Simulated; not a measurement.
# What ωB97 and B2PLYP cost for C2H8AlFS

C2H8AlFS has 13 atoms, and is taken here with a charge of +1 and with spin multiplicity 2. A run at the B2PLYP/def2-TZVPP level (289 basis functions) took 59 s, on 4 threads of an Arm Neoverse V1. Every run below took under a minute.

Neighbour distances include: Al–S 2.61 Å, Al–F 1.68 Å, Al–C 1.95 to 1.96 Å, S–H 1.34 Å. Single point with forces, run with an electronic-structure code. Settings: x2c-TZVPPall (289 functions); unrestricted. ωB97 took 42 s on 4 threads of an Arm Neoverse V1. Result: energy −822.95566 hartree.

Another geometry was used too. Neighbour distances include: Al–S 2.51 Å, Al–F 1.69 Å, Al–C 2.11 to 2.14 Å, S–H 1.12 to 1.24 Å. The geometry need not be a minimum. Single point with forces, computed with an electronic-structure code. Settings: def2-TZVPP (289 functions); unrestricted. B2PLYP (13 frozen orbitals) took 59 s on 4 threads of an Arm Neoverse V1. Result: energy −820.81479 hartree.

The B2PLYP/def2-TZVPP run was launched with `dft run in.yaml --threads 4 --pin off --events-out ev --progress --plain --max-ram 10444MiB`.

Each time is the wall time of a single run on a host shared with other jobs, which makes it rough. The program was a development build of December 2026, and later builds may differ in speed. Unless noted, its times include a search for a lower state from other starts. Results belong to these settings; their convergence is not shown here.
